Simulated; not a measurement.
W2N2: results and run times by method

W2N2 has 4 atoms, and is taken here as neutral and with spin multiplicity 5, which need not be its ground state. A run at the RPA@PBE/def2-TZVP level (142 basis functions) finished in 11 s, on 2 threads of an Arm Neoverse V1, building on an earlier run. Every run below took under five minutes.

Neighbour distances: W–W 2.21 Å, W–N 2.00 Å, N–N 1.14 Å. Single points, run with an electronic-structure code. Settings: def2-TZVP (142 functions); unrestricted; no search from other starts; core potential; started from an earlier run. Each one ran with 2 threads of an Arm Neoverse V1.

Method     Energy (hartree)  Correlation energy (hartree)  Wall time  Notes
PBE-D4     −243.55511        –                             8.0 s
revPBE-D4  −243.71943        –                             13 s
r²SCAN-D4  −243.57962        –                             48 s
LC-ωPBE    −243.43651        –                             17 s
PBE0-D4    −243.41367        –                             16 s
ωB97X-V    −243.39084        –                             62 s
B2PLYP     −243.21607        –                             16 s       2 frozen orbitals
RPA@PBE    −243.04467        −1.61236                      11 s       2 frozen orbitals

No ratio to PBE-D4 is drawn for the higher levels, because of a start from an earlier run. ⟨S²⟩ of the unrestricted determinant reaches 6.58, against 6.00 for a pure spin state.

The RPA@PBE run was launched with:
    dft run in.yaml --threads 2 --pin off --events-out ev --progress --plain --max-ram 4352MiB

Times are wall-clock times, each measured once on a host shared with other jobs, which makes it rough. The program was a development build of December 2026, and later builds may differ in speed. The results hold for the settings shown, and need not be converged.
